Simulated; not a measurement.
# C2BN at 2 levels of theory: results, times and hardware

C2BN (SMILES [C+]1=C2N=[B-]12) has 4 atoms, and is taken here as neutral and with spin multiplicity 1. A run at the r²SCAN-D4/def2-SVP level (56 basis functions) needed 0.77 s, on 2 threads of an Arm Neoverse V1.

Neighbour distances: C–N 1.34 Å, C–C 1.39 Å, B–N 1.40 Å, B–C 1.49 to 1.80 Å. Single points, computed with an electronic-structure code. Each one ran with 2 threads of an Arm Neoverse V1.
- r²SCAN-D4 (def2-SVP, 56 functions; no search from other starts): 0.77 s; energy −155.29529 hartree
- HF (STO-3G, 20 functions): 0.10 s; energy −152.51642 hartree

No ratio is drawn from the two times, since the runs differ in settings.

The r²SCAN-D4/def2-SVP run was launched with `dft run input.yaml --threads 2 --pin off --max-ram 4350MiB --events-out events.jsonl --progress --plain --runs-dir runs`.

Each time is the wall time of a single run on a host shared with other jobs, which makes it rough. The program was a development build of December 2026, and later builds may differ in speed. Unless noted, its times include a search for a lower state from other starts. The results hold for the settings shown, and need not be converged.
